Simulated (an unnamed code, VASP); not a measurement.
# Sr3MoP4: results and run times by method

The system is a crystal of composition Sr3MoP4. A relaxation of cell and atoms at the r²SCAN+rVV10 level (8 atoms, 4×6×4 k mesh) finished in 3.2 min in the unnamed code, on 4 threads of an Arm Neoverse V1.

Starting cell: 8 atoms, space group Pm, edges of 5.959, 4.390 and 9.231 Å, angles of 90°, 89.3° and 90°, 30.18 Å³ per atom. Relaxation of cell and atoms, computed with the unnamed code. Further output: fields on a grid. Settings: plane waves to 500 eV with PAW; a 4×6×4 k mesh; no spin polarisation. r²SCAN+rVV10 took 3.2 min on 4 threads of an Arm Neoverse V1. Result: relaxed volume 30.97 Å³/atom, no gap.

The cell is the same as at the start above. Single point with forces and stress, computed with VASP 6.6.1. Settings: plane waves to 520 eV with PAW (Mo_sv, P, Sr_sv); a 4×4×4 k mesh; no spin polarisation; PBEsol. Result: no gap, pressure 0.1 GPa, largest force 0.015 eV/Å.

The r²SCAN+rVV10 run was launched with `dft run input.yaml --threads 4 --pin off --max-ram 4608MiB --backend cpu --events-out ev --progress --plain --runs-dir out`.

Times are wall-clock times, each measured once on a shared host, where other jobs can slow it. The times of the unnamed code are those of a development build of December 2026. Results belong to these settings; their convergence is not shown here.
